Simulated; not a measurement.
# How long does PBE0 take for In2SiH3F?

In2SiH3F has 7 atoms, and is taken here as neutral and with spin multiplicity 3, which need not be its ground state. A run at the PBE0/def2-TZVPD level (222 basis functions) needed 2.2 min, on 1 thread of an Intel Xeon at 2.5 GHz (Skylake/Cascade Lake). Every run below took under five minutes.

Neighbour distances: In–Si 2.89 Å, In–F 2.16 to 2.24 Å, Si–H 1.51 to 1.54 Å. Single point, computed with an electronic-structure code. Settings: def2-TZVPD (222 functions); unrestricted; core potential. PBE0 took 2.2 min on 1 thread of an Intel Xeon at 2.5 GHz (Skylake/Cascade Lake). Result: energy −771.24493 hartree.

Another geometry was used too. Neighbour distances: In–Si 2.87 Å, In–F 2.32 to 2.46 Å, Si–H 1.50 to 1.58 Å. Single point, run with an electronic-structure code. Settings: def2-SVP (99 functions); unrestricted; no search from other starts; core potential. r²SCAN-D4 took 17 s on 1 thread of an Intel Xeon at 2.5 GHz (Skylake/Cascade Lake). Result: energy −771.29066 hartree.

The PBE0/def2-TZVPD run was launched with `dft run input.yaml --threads 1 --pin off --max-ram 2610MiB --events-out events.jsonl --progress --plain --runs-dir runs`.

Each time is the wall time of a single run on a shared host, where other jobs can slow it. The times of the program are those of a development build of December 2026. Unless noted, its times include a search for a lower state from other starts. The results hold for the settings shown, and need not be converged.
